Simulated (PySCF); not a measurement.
# The cost of calculations on C3H8O2Si2

C3H8O2Si2 (SMILES COC1=C[SiH2]O[SiH2]1) has 15 atoms, and is taken here as neutral and with spin multiplicity 1. A TDDFT calculation at the B3LYP/def2-SVPD level (218 basis functions) took 74 s in PySCF, on 1 thread of an Arm Neoverse N1. Every run below took under five minutes.

Neighbour distances include: Si–O 1.63 to 1.65 Å, Si–C 1.87 to 1.90 Å, C–O 1.36 to 1.41 Å, C–C 1.34 Å. TDDFT calculation with polarisability, run with PySCF 2.14.0 (with in-house routines). Settings: def2-SVPD (218 functions); density fitting. B3LYP (8 singlets and 3 triplets) took 74 s on 1 thread of an Arm Neoverse N1. Result: lowest singlet excitation 5.70 eV, HOMO–LUMO gap 6.51 eV.

The geometry is the same as above. NMR calculation with field gradients, run with PySCF 2.14.0 (with in-house routines). Settings: pcSseg-1 (173 functions); density fitting. PBE0 took 46 s on 1 thread of an Arm Neoverse N1. Result: mean C shielding 70.4 ppm, mean H shielding 26.96 ppm, HOMO–LUMO gap 6.99 eV.

Times are wall-clock times, each measured once on a shared host, where other jobs can slow it. The results hold for the settings shown, and need not be converged.
